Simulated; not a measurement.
# CH4O2 at 2 levels of theory: results, times and hardware

CH4O2 (SMILES O.[H][C-]=[O+][H]) has 7 atoms, and is taken here as neutral and with spin multiplicity 1. A run at the r²SCAN-D4/def2-SVP level (62 basis functions) finished in 2.4 s, on 1 thread of an AMD EPYC (Zen 3). Every run below took under ten seconds.

Neighbour distances: C–O 1.30 Å, O–H 0.96 to 0.98 Å, C–H 1.12 Å. No bond of normal length joins CH2O and H2O, which come within 2.08 Å. Single points, computed with an electronic-structure code. Each one ran with 1 thread of an AMD EPYC (Zen 3).
- r²SCAN-D4 (def2-SVP, 62 functions; no search from other starts): 2.4 s; energy −190.57663 hartree
- HF (STO-3G, 19 functions): 0.40 s; energy −187.23567 hartree

No cost ratio is given, since the runs differ in settings.

The r²SCAN-D4/def2-SVP run was launched with `dft run input.yaml --threads 1 --pin off --max-ram 2610MiB --events-out events.jsonl --progress --plain --runs-dir runs`.

Each time is the wall time of a single run on a shared host, where other jobs can slow it. The times of the program are those of a development build of December 2026. Unless noted, its times include a search for a lower state from other starts. Results belong to these settings; their convergence is not shown here.
